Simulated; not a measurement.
# How long does CCSD(T) take for CH2BrFSn?

CH2BrFSn has 6 atoms, and is taken here as neutral and with spin multiplicity 1. A run at the CCSD(T)/def2-SVP level (96 basis functions) needed 49 s, on 1 thread of an AMD EPYC (Zen 3). Every run below took under a minute.

Neighbour distances include: Sn–Br 2.95 Å, Sn–F 1.96 Å, Sn–C 2.23 Å, C–Br 1.98 Å. Single points, run with an electronic-structure code. Settings: core potential. Hardware for each run: 1 thread of an AMD EPYC (Zen 3).

| Method | Basis | Energy (hartree) | Correlation energy (hartree) | HOMO–LUMO gap (eV) | Dipole (D) | Wall time | Notes |
| --- | --- | --- | --- | --- | --- | --- | --- |
| PBE0 | def2-TZVPD (208 functions) | −2927.27553 | – | 4.88 | 2.99 | 44 s | also forces |
| MP2 | def2-TZVPP (188 functions) | −2925.34097 | −1.01071 | – | – | 27 s | 15 frozen orbitals |
| CCSD(T) | def2-SVP (96 functions) | −2924.51933 | −0.69149 | – | – | 49 s | 15 frozen orbitals |

No ratio to PBE0/def2-TZVPD is drawn for MP2/def2-TZVPP or CCSD(T)/def2-SVP, since the runs differ in settings.

Another geometry was used too. Neighbour distances include: Sn–Br 2.78 Å, Sn–F 2.05 Å, Sn–C 2.31 Å, C–Br 2.01 Å. Single point, computed with an electronic-structure code. Settings: def2-SVP (96 functions); no search from other starts; core potential. r²SCAN-D4 took 7.8 s on 1 thread of an AMD EPYC (Zen 3). Result: energy −2927.21436 hartree.

The CCSD(T)/def2-SVP run was launched with `dft run input.yaml --threads 1 --pin off --max-ram 2610MiB --events-out events.jsonl --progress --plain --runs-dir runs`.

Times are wall-clock times, each measured once on a host shared with other jobs, which makes it rough. The times of the program are those of a development build of December 2026. Unless noted, its times include a search for a lower state from other starts. Results belong to these settings; their convergence is not shown here.
